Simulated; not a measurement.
# CH4BFSSi: results and run times by method

CH4BFSSi has 9 atoms, and is taken here as neutral and with spin multiplicity 1. A run at the CCSD(T)/def2-TZVPP level (233 basis functions) finished in 86 s, on 4 threads of an Arm Neoverse V2. Every run below took under five minutes.

Neighbour distances include: Si–S 2.18 Å, C–S 1.86 Å, B–S 2.29 Å, B–Si 1.99 Å. Single points, run with an electronic-structure code. Each run used 4 threads of an Arm Neoverse V2.

| Method | Basis | Energy (hartree) | Correlation energy (hartree) | HOMO–LUMO gap (eV) | Dipole (D) | Wall time | Notes |
| --- | --- | --- | --- | --- | --- | --- | --- |
| BLYP-D4 | def2-TZVPP (233 functions) | −853.00537 | – | 4.65 | – | 1.9 s |  |
| revPBE-D4 | def2-TZVPP (233 functions) | −852.87683 | – | 4.71 | – | 1.9 s |  |
| B97M-V | def2-TZVPP (233 functions) | −852.84238 | – | 5.23 | – | 8.5 s |  |
| r²SCAN-D4 | def2-TZVPP (233 functions) | −852.90502 | – | 5.18 | 1.34 | 4.4 s | also forces |
| CAM-B3LYP-D4 | def2-TZVPP (233 functions) | −852.99210 | – | 8.97 | – | 3.1 s |  |
| HSE06-D4 | def2-TZVPP (233 functions) | −852.58402 | – | 5.93 | – | 2.8 s |  |
| PBE0-D4 | def2-TZVPP (233 functions) | −852.60646 | – | 6.70 | – | 2.7 s |  |
| B2PLYP | def2-TZVPP (233 functions) | −852.67202 | – | – | – | 4.7 s | 13 frozen orbitals |
| MP2 | def2-QZVPP (431 functions) | −851.82411 | −0.87312 | – | – | 15 s | 13 frozen orbitals |
| RPA@PBE | def2-TZVPP (233 functions) | −852.19444 | −1.33469 | – | – | 3.9 s | 13 frozen orbitals |
| CCSD(T) | def2-TZVPP (233 functions) | −851.80932 | −0.88529 | – | – | 86 s | 13 frozen orbitals |

With matching settings and hardware, B2PLYP/def2-TZVPP took about 2.5 times as long as BLYP-D4/def2-TZVPP, RPA@PBE/def2-TZVPP about 2.1 times and CCSD(T)/def2-TZVPP about 47 times. No ratio to BLYP-D4/def2-TZVPP is drawn for r²SCAN-D4/def2-TZVPP or MP2/def2-QZVPP, since the runs differ in settings.

The CCSD(T)/def2-TZVPP run was launched with `dft run in.yaml --threads 4 --pin off --events-out ev --progress --plain --max-ram 10444MiB`.

Times are wall-clock times, each measured once on a host shared with other jobs, which makes it rough. The times of the program are those of a development build of December 2026. Unless noted, its times include a search for a lower state from other starts. The results hold for the settings shown, and need not be converged.
